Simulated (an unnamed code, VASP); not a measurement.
# What r²SCAN cost for Cs2CaH4

The system is a periodic cell of composition Cs2CaH4. A relaxation of cell and atoms at the r²SCAN+rVV10 level (7 atoms, 4×4×8 k mesh) finished in 66 s in the unnamed code, on 2 threads of an AMD EPYC 7R13 (Zen 3).

Starting cell: 7 atoms, edges of 7.029, 7.029 and 3.356 Å, angles of 90°, 23.68 Å³ per atom. Relaxation of cell and atoms, run with the unnamed code. Settings: plane waves to 500 eV with PAW; a 4×4×8 k mesh; no spin polarisation. r²SCAN+rVV10 took 66 s on 2 threads of an AMD EPYC 7R13 (Zen 3). Result: relaxed volume 24.57 Å³/atom, gap 1.31 eV.

The cell is the same as at the start above. Single point with forces, stress and fields on a grid, computed with VASP 6.6.1. Settings: plane waves to 500 eV with PAW (Ca_sv, Cs_sv, H); a 4×4×4 k mesh; no spin polarisation. PBEsol result: gap 1.05 eV, pressure 0.1 GPa, largest force 0.011 eV/Å.

The r²SCAN+rVV10 run was launched with `dft run input.yaml --threads 2 --pin off --max-ram 29491MiB --backend cpu --events-out ev --progress --plain --runs-dir out`.

Each time is the wall time of a single run on a host shared with other jobs, which makes it rough. The unnamed code was a development build of December 2026, and later builds may differ in speed. Gaps are read on the k mesh, which can miss the band edges. Results belong to these settings; their convergence is not shown here.
